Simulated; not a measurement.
# K2SnCl6: results and run times by method

The system is a crystal of composition K2SnCl6. A run at the r²SCAN level (9 atoms, 4×4×4 k mesh) needed 11 s, on 2 threads of an Arm Neoverse V1. Every run below took under a minute.

Cell: 9 atoms, space group Fm-3m, edges of 6.989 Å, angles of 60°, 26.83 Å³ per atom. Single points with forces, stress and bands on a path, run with an electronic-structure code. Settings: a 4×4×4 k mesh; no spin polarisation. Each run used 2 threads of an Arm Neoverse V1.

| Method | Basis | Gap (eV) | Pressure (GPa) | Largest force (eV/Å) | Wall time |
| --- | --- | --- | --- | --- | --- |
| PBE | PAW, 420 eV | 2.42 | 2.3 | 0.181 | 4.1 s |
| r²SCAN | PAW, 500 eV | 2.89 | 0.7 | 0.017 | 11 s |

No cost ratio is given, since the runs differ in settings.

The r²SCAN run was launched with `dft run input.yaml --threads 2 --pin off --max-ram 3686MiB --backend cpu --events-out ev --progress --plain --runs-dir out`.

Times are wall-clock times, each measured once on a shared host, where other jobs can slow it. The program was a development build of December 2026, and later builds may differ in speed. Gaps are read on the k mesh, which can miss the band edges. The results hold for the settings shown, and need not be converged.
